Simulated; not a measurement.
# The cost of calculations on MgSiH2F

MgSiH2F has 5 atoms, and is taken here with a charge of +1 and with spin multiplicity 1. A run at the B3LYP-D4/def2-TZVPP level (133 basis functions) took 1.6 s, on 2 threads of an Arm Neoverse V1. Every run below took under ten seconds.

Neighbour distances: Si–F 1.71 Å, Mg–F 2.01 Å, Si–H 1.49 Å. Single points, run with an electronic-structure code. Settings: def2-TZVPP (133 functions). Each one ran with 2 threads of an Arm Neoverse V1.
- PBE-D4: 2.0 s; energy −590.02508 hartree
- r²SCAN-D4: 4.8 s; energy −590.28681 hartree
- B3LYP-D4: 1.6 s; energy −590.43659 hartree
- PBE0-D4: 1.6 s; energy −590.05423 hartree, HOMO–LUMO gap 1.16 eV
- ωB97M-V: 5.5 s; energy −590.30154 hartree

With matching settings and hardware, r²SCAN-D4 took about 2.3 times as long as PBE-D4, and ωB97M-V about 2.7 times.

The B3LYP-D4 run was launched with `dft run in.yaml --threads 2 --pin off --events-out ev --progress --plain --max-ram 4352MiB`.

Each time is the wall time of a single run on a shared host, where other jobs can slow it. The program was a development build of December 2026, and later builds may differ in speed. Unless noted, its times include a search for a lower state from other starts. Results belong to these settings; their convergence is not shown here.
